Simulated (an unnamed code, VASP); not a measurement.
# How long does r²SCAN take for Mg3As4Te?

The system is a crystal of composition Mg3As4Te. A relaxation of cell and atoms at the r²SCAN+rVV10 level (8 atoms, 6×6×6 k mesh) took 2.2 min in the unnamed code, on 4 threads of an Intel Xeon Platinum 8259CL (Cascade Lake).

Starting cell: 8 atoms, space group I-42m, edges of 7.261 Å, angles of 130°, 130° and 73.4°, 27.41 Å³ per atom. Relaxation of cell and atoms, run with the unnamed code. Settings: plane waves to 500 eV with PAW; a 6×6×6 k mesh; no spin polarisation. r²SCAN+rVV10 took 2.2 min on 4 threads of an Intel Xeon Platinum 8259CL (Cascade Lake). Result: relaxed volume 27.30 Å³/atom, gap 0.61 eV.

The cell is the same as at the start above. Single point with forces, stress and fields on a grid, computed with VASP 6.6.1. Settings: plane waves to 600 eV with PAW (As, Mg, Te); a 6×6×6 k mesh; no spin polarisation; PBEsol. Result: gap 0.25 eV, pressure 0.1 GPa, largest force 0.034 eV/Å.

The r²SCAN+rVV10 run was launched with `dft run input.yaml --threads 4 --pin off --max-ram 4608MiB --backend cpu --events-out ev --progress --plain --runs-dir out`.

Times are wall-clock times, each measured once on a host shared with other jobs, which makes it rough. The times of the unnamed code are those of a development build of December 2026. Gaps are read on the k mesh, which can miss the band edges. Results belong to these settings; their convergence is not shown here.
